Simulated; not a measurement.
# Timings for C2H9BSi2: PBE and PBE0

C2H9BSi2 (SMILES [SiH3][SiH]1CBC1) has 14 atoms, and is taken here as neutral and with spin multiplicity 1. A geometry optimisation at the PBE0-D4/STO-3G level (42 basis functions) took 35 s, on 1 thread of an Intel Xeon 6975P-C (Granite Rapids). Every run below took under a minute.

Neighbour distances at the start include: Si–Si 2.18 Å, Si–C 1.82 to 1.85 Å, B–C 1.62 to 1.63 Å, Si–H 1.44 to 1.53 Å. Geometry optimisations, computed with an electronic-structure code.

| Method | Basis | Energy (hartree) | Dipole (D) | Wall time | Hardware |
| --- | --- | --- | --- | --- | --- |
| PBE-D4 | def2-SVP (123 functions) | −684.72718 | 1.04 | 33 s | 4 threads, Arm Neoverse V1 |
| PBE0-D4 | STO-3G (42 functions) | −677.16077 | 1.40 | 35 s | 1 thread, Intel Xeon 6975P-C (Granite Rapids) |

No cost ratio is given, since the runs differ in hardware and settings.

The PBE0-D4/STO-3G run was launched with `dft run input.yaml --threads 1 --pin off --max-ram 2048MiB --backend cpu --events-out ev --progress --plain --runs-dir out`.

Times are wall-clock times, each measured once on a host shared with other jobs, which makes it rough. The program was a development build of December 2026, and later builds may differ in speed. Unless noted, its times include a search for a lower state from other starts. The results hold for the settings shown, and need not be converged.
